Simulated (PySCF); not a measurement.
# Timings for C6H14AsN: ωB97X-D and PBE0

C6H14AsN (SMILES CNC1CC[AsH]CC1) has 22 atoms, and is taken here as neutral and with spin multiplicity 1. An NMR calculation at the PBE0/pcSseg-1 level (230 basis functions) needed 1.8 min in PySCF, on 1 thread of an AMD EPYC.

Neighbour distances include: C–As 1.98 Å, C–N 1.44 to 1.45 Å, C–C 1.52 to 1.53 Å, As–H 1.53 Å. NMR calculations, computed with PySCF 2.14.0 (with in-house routines). Settings: pcSseg-1 (230 functions); density fitting. Each one ran with 1 thread of an AMD EPYC.

| Method | Mean C shielding (ppm) | Mean H shielding (ppm) | HOMO–LUMO gap (eV) | Wall time | Notes |
| --- | --- | --- | --- | --- | --- |
| PBE0 | 149.2 | 29.48 | 7.29 | 1.8 min | continuum solvent, water |
| ωB97X-D | 149.3 | 29.76 | 10.87 | 2.5 min |  |

No cost ratio is given, since the runs differ in settings.

Times are wall-clock times, each measured once on a host shared with other jobs, which makes it rough. The results hold for the settings shown, and need not be converged.
